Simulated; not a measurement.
# How long does r²SCAN take for Ta23AlO59?

The system is a supercell of composition Ta23AlO59 with a charge of +1 per cell. A run at the r²SCAN level (83 atoms, 1×1×1 k mesh) needed 27 s, on one NVIDIA H100 GPU and 5 threads of an AMD EPYC 7R13 (Zen 3).

Cell: 83 atoms, edges of 13.272, 13.272 and 10.709 Å, angles of 90°, 90° and 50.9°, 17.63 Å³ per atom. Single points with forces, run with an electronic-structure code. Settings: spin-polarised; total moment held. Each one ran with one NVIDIA H100 GPU and 5 threads of an AMD EPYC 7R13 (Zen 3).
- PBEsol (plane waves to 420 eV with PAW (an earlier set); 2×2×2 shifted mesh; started from an earlier run; also populations, field gradients and analysis of states): 35 s; gap 0.19 eV, largest force 0.217 eV/Å, net moment 1.00 μB
- r²SCAN (plane waves to 500 eV with PAW (an earlier set); 1×1×1 mesh): 27 s; gap 0.39 eV, largest force 0.407 eV/Å, net moment 1.00 μB

No ratio is drawn from the two times, since the runs differ in settings. A busy host probably lengthened the run of r²SCAN.

Each time is the wall time of a single run on a shared host, where other jobs can slow it. Other jobs may have used the GPU too. The times of the program are those of a development build of December 2026. With spin, its times can include a search for a lower state. Gaps lie between the cell's highest filled and lowest empty level on the k mesh. Results belong to these settings; their convergence is not shown here.
